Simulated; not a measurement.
# The cost of calculations on C2H4N

C2H4N has 7 atoms, and is taken here with a charge of −1 and with spin multiplicity 1. A run at the CCSD(T)/def2-TZVPPD level (179 basis functions) took 29 s, on 2 threads of an Arm Neoverse V2. Every run below took under a minute.

Neighbour distances: C–C 1.24 Å, N–H 1.02 to 1.03 Å, C–H 1.07 Å. No bond of normal length joins C2H and NH3, which come within 2.33 Å. Single points, computed with an electronic-structure code. Settings: def2-TZVPPD (179 functions). Each one ran with 2 threads of an Arm Neoverse V2.
- PBE-D4: 1.1 s; energy −133.17167 hartree
- r²SCAN-D4: 2.6 s; energy −133.25902 hartree
- B3LYP-D4: 1.6 s; energy −133.35929 hartree
- PBE0-D4: 1.5 s; energy −133.17591 hartree, HOMO–LUMO gap 5.42 eV
- ωB97M-V: 4.7 s; energy −133.28532 hartree
- CCSD(T) (3 frozen orbitals): 29 s; energy −133.06863 hartree, correlation energy −0.60390 hartree

At the same numerical settings on the same kind of machine, r²SCAN-D4 took about 2.4 times as long as PBE-D4, ωB97M-V about 4.3 times and CCSD(T) about 26 times.

The CCSD(T) run was launched with `dft run in.yaml --threads 2 --pin off --events-out ev --progress --plain --max-ram 4352MiB`.

Each time is the wall time of a single run on a shared host, where other jobs can slow it. The program was a development build of December 2026, and later builds may differ in speed. Unless noted, its times include a search for a lower state from other starts. The results hold for the settings shown, and need not be converged.
